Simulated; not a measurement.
# C5H5OPS: results and run times by method

C5H5OPS (SMILES Oc1cpcc(S)c1) has 13 atoms, and is taken here as neutral and with spin multiplicity 1. A run at the CCSD(T)/def2-SVP level (145 basis functions) took 43 s, on 2 threads of an Arm Neoverse V2.

Neighbour distances include: C–S 1.78 Å, C–P 1.73 to 1.74 Å, C–O 1.36 Å, C–C 1.40 Å. Single points, computed with an electronic-structure code. Hardware for each run: 2 threads of an Arm Neoverse V2.
- MP2 (def2-TZVPP, 340 functions; 16 frozen orbitals): 16 s; energy −1006.83046 hartree, correlation energy −1.34657 hartree
- CCSD(T) (def2-SVP, 145 functions; 16 frozen orbitals): 43 s; energy −1006.10035 hartree, correlation energy −1.17746 hartree

No cost ratio is given, since the runs differ in settings.

Another geometry was used too. Neighbour distances include: C–S 1.78 Å, C–P 1.72 to 1.73 Å, C–O 1.36 Å, C–C 1.38 to 1.39 Å. Single point, computed with an electronic-structure code. Settings: def2-SVP (145 functions); no search from other starts. r²SCAN-D4 took 3.6 s on 2 threads of an Arm Neoverse V2. Result: energy −1007.67241 hartree, HOMO–LUMO gap 3.60 eV.

The CCSD(T)/def2-SVP run was launched with `dft run input.yaml --threads 2 --pin off --max-ram 5220MiB --events-out events.jsonl --progress --plain --runs-dir runs`.

Times are wall-clock times, each measured once on a shared host, where other jobs can slow it. The program was a development build of December 2026, and later builds may differ in speed. Unless noted, its times include a search for a lower state from other starts. The results hold for the settings shown, and need not be converged.
